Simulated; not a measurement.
# Si8O15Cl at 3 levels of theory: results, times and hardware

The system is a supercell of composition Si8O15Cl. A run at the HSE06 level (24 atoms, 1×1×1 shifted k mesh) needed 28 s, on 8 threads of an Arm Neoverse V2, building on an earlier run.

Cell: 24 atoms, edges of 8.726, 8.726 and 7.186 Å, angles of 65.7°, 65.7° and 48.6°, 15.27 Å³ per atom. Single points with forces, run with an electronic-structure code. Settings: a 1×1×1 shifted k mesh; spin-polarised; total moment held. Each run used 8 threads of an Arm Neoverse V2.

| Method | Basis | Gap (eV) | Largest force (eV/Å) | Net moment (μB) | Wall time | Notes |
| --- | --- | --- | --- | --- | --- | --- |
| PBE | PAW (an earlier set), 550 eV | 1.46 | 0.031 | 1.00 | 4.8 s |  |
| r²SCAN | PAW (an earlier set), 500 eV | 2.33 | 0.555 | 1.00 | 7.5 s |  |
| HSE06 | PAW (an earlier set), 420 eV | 2.84 | 0.601 | 1.00 | 28 s | started from an earlier run; also populations, field gradients and analysis of states |

No ratio to PBE is drawn for r²SCAN or HSE06, since the runs differ in settings.

The HSE06 run was launched with `dft run input.yaml --threads 8 --pin off --max-ram 19783MiB --backend cpu --events-out ev --progress --plain --runs-dir out`.

Each time is the wall time of a single run on a host shared with other jobs, which makes it rough. The program was a development build of December 2026, and later builds may differ in speed. With spin, its times can include a search for a lower state. Gaps lie between the cell's highest filled and lowest empty level on the k mesh. The 1×1×1 mesh is coarse, and a denser one would cost more. Results belong to these settings; their convergence is not shown here.
